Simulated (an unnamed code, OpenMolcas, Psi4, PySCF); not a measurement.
# What PBE and CCSD(T) cost for SiHClF2

SiHClF2 has 5 atoms, and is taken here as neutral and with spin multiplicity 1. A run at the CCSD(T)/def2-TZVPP level (160 basis functions) took 4.8 s in the unnamed code, on 4 threads of an Arm Neoverse V2.

Neighbour distances: Si–Cl 2.02 Å, Si–F 1.58 Å, Si–H 1.46 Å. The geometry need not be a minimum. Single points, run with the unnamed code. Hardware for each run: 4 threads of an Arm Neoverse V2.

| Method | Basis | Energy (hartree) | Correlation energy (hartree) | HOMO–LUMO gap (eV) | Wall time | Notes |
| --- | --- | --- | --- | --- | --- | --- |
| BLYP-D4 | def2-TZVPP (160 functions) | −950.27267 | – | – | 0.65 s |  |
| PBE-D4 | def2-TZVPP (160 functions) | −949.75777 | – | – | 0.65 s |  |
| B97M-V | def2-TZVPP (160 functions) | −950.02026 | – | – | 2.6 s |  |
| r²SCAN-D4 | def2-TZVPP (160 functions) | −950.15085 | – | – | 1.5 s |  |
| B3LYP-D4 | def2-TZVPP (160 functions) | −950.32584 | – | – | 0.95 s |  |
| PBE0-D4 | def2-TZVPP (160 functions) | −949.82328 | – | 10.60 | 0.85 s |  |
| ωB97M-V | def2-TZVPP (160 functions) | −950.19958 | – | – | 2.8 s |  |
| PBE-QIDH | def2-TZVPP (160 functions) | −949.63577 | – | – | 1.5 s | 12 frozen orbitals |
| MP2 | def2-QZVPP (284 functions) | −949.12051 | −0.88039 | – | 3.4 s | 12 frozen orbitals |
| RPA@PBE | def2-TZVPP (160 functions) | −949.39826 | −1.24410 | – | 1.3 s | 12 frozen orbitals |
| CCSD(T) | def2-TZVPP (160 functions) | −949.05874 | −0.85093 | – | 4.8 s | 12 frozen orbitals |

With matching settings and hardware, PBE-QIDH/def2-TZVPP took about 0.57 times as long as B97M-V/def2-TZVPP, RPA@PBE/def2-TZVPP about 0.49 times and CCSD(T)/def2-TZVPP about 1.8 times. A ratio under one can come from fewer iterations or a quieter host. No ratio to B97M-V/def2-TZVPP is drawn for B3LYP-D4/def2-TZVPP, PBE0-D4/def2-TZVPP or MP2/def2-QZVPP, because of different settings or a very short run.

Neighbour distances: Si–Cl 2.02 Å, Si–F 1.58 Å, Si–H 1.46 Å. Single points, run with OpenMolcas 26.06. Settings: 6-311+G** (110 functions). Hardware for each run: 1 thread of an Arm Neoverse V2.

| Method | Energy (hartree) | Correlation energy (hartree) | HOMO–LUMO gap (eV) | Dipole (D) | Notes |
| --- | --- | --- | --- | --- | --- |
| PBE | −949.70248 | – | 8.03 | 1.33 | also forces |
| r²SCAN | −950.09380 | – | 8.96 | 1.37 | also forces |
| HF | −948.14515 | – | 15.14 | 1.63 | also forces |
| PBE0 | −949.76513 | – | 10.26 | 1.44 | also forces |
| B2PLYP | −949.83109 | – | – | – | 12 frozen orbitals |
| MP2 | −948.78871 | −0.64356 | – | – | 12 frozen orbitals |
| CCSD(T) | −948.82251 | −0.67736 | – | – | 12 frozen orbitals; Cholesky decomposition |

The geometry is the same as just above. Single points, computed with PySCF 2.14.0. Hardware for each run: 1 thread of an Intel Xeon at 2.5 GHz (Skylake/Cascade Lake).

| Method | Basis | Energy (hartree) | Correlation energy (hartree) | HOMO–LUMO gap (eV) | Dipole (D) | Notes |
| --- | --- | --- | --- | --- | --- | --- |
| HF | def2-SVP (69 functions) | −947.67042 | – | 18.26 | 1.47 | also forces |
| PBE0 | def2-SVP (69 functions) | −949.28977 | – | 11.12 | 1.21 | also forces |
| MP2 | def2-TZVP (142 functions) | −949.00119 | −0.79391 | – | – | 12 frozen orbitals; also forces |
| CCSD(T) | LANL2DZ (36 functions) | −218.35196 | −0.32220 | – | – | core potential |

The geometry is the same as just above. Single points, run with Psi4 1.11.

| Method | Basis | Energy (hartree) | Correlation energy (hartree) | HOMO–LUMO gap (eV) | Dipole (D) | Hardware | Notes |
| --- | --- | --- | --- | --- | --- | --- | --- |
| BHLYP | 6-311+G** (110 functions) | −950.16236 | – | 12.01 | 1.55 | 1 thread, AMD EPYC 7R43 (Zen 3) |  |
| B2PLYP | 6-311+G** (110 functions) | −949.83109 | – | – | – | 1 thread, Intel Xeon 6975P-C (Granite Rapids) | 12 frozen orbitals; density fitting for correlation |
| CCSD | 6-31G (46 functions) | −948.21387 | −0.34458 | – | – | 1 thread, Intel Xeon 6975P-C (Granite Rapids) | 12 frozen orbitals |

No ratio to BHLYP/6-311+G** is drawn for B2PLYP/6-311+G** or CCSD/6-31G, since the runs differ in hardware and settings.

The CCSD(T)/def2-TZVPP run was launched with `dft run in.yaml --threads 4 --pin off --events-out ev --progress --plain --max-ram 9574MiB`.

Each time is the wall time of a single run on a host shared with other jobs, which makes it rough. The times of the unnamed code are those of a development build of December 2026. Unless noted, its times include a search for a lower state from other starts. Results belong to these settings; their convergence is not shown here.
